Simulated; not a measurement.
# What PBE and HSE06 cost for La15GeO24

The system is a supercell of composition La15GeO24 with a charge of +1 per cell. A run at the HSE06 level (40 atoms, 1×1×1 shifted k mesh) needed 2.3 min, on 8 threads of an Arm Neoverse V1, building on an earlier run. Every run below took under five minutes.

Cell: 40 atoms, edges of 7.881, 7.881 and 12.376 Å, angles of 90°, 90° and 120°, 16.64 Å³ per atom. Single points with forces, computed with an electronic-structure code. Settings: a 1×1×1 shifted k mesh; no spin polarisation. Each one ran with 8 threads of an Arm Neoverse V1.

| Method | Basis | Gap (eV) | Largest force (eV/Å) | Wall time | Notes |
| --- | --- | --- | --- | --- | --- |
| LDA | PAW (an earlier set), 420 eV | 3.42 | 0.356 | 10 s |  |
| PBE | PAW (an earlier set), 550 eV | 3.53 | 0.040 | 13 s |  |
| r²SCAN | PAW (an earlier set), 500 eV | 3.96 | 0.547 | 16 s |  |
| HSE06 | PAW (an earlier set), 420 eV | 5.08 | 0.654 | 2.3 min | started from an earlier run; also populations and analysis of states |

No ratio to PBE is drawn for r²SCAN or HSE06, since the runs differ in settings. The gap is 1.66 eV wider with HSE06 than with LDA.

The HSE06 run was launched with `dft run input.yaml --threads 8 --pin off --max-ram 19783MiB --backend cpu --events-out ev --progress --plain --runs-dir out`.

Times are wall-clock times, each measured once on a host shared with other jobs, which makes it rough. The program was a development build of December 2026, and later builds may differ in speed. Gaps lie between the cell's highest filled and lowest empty level on the k mesh. The 1×1×1 mesh is coarse, and a denser one would cost more. The results hold for the settings shown, and need not be converged.
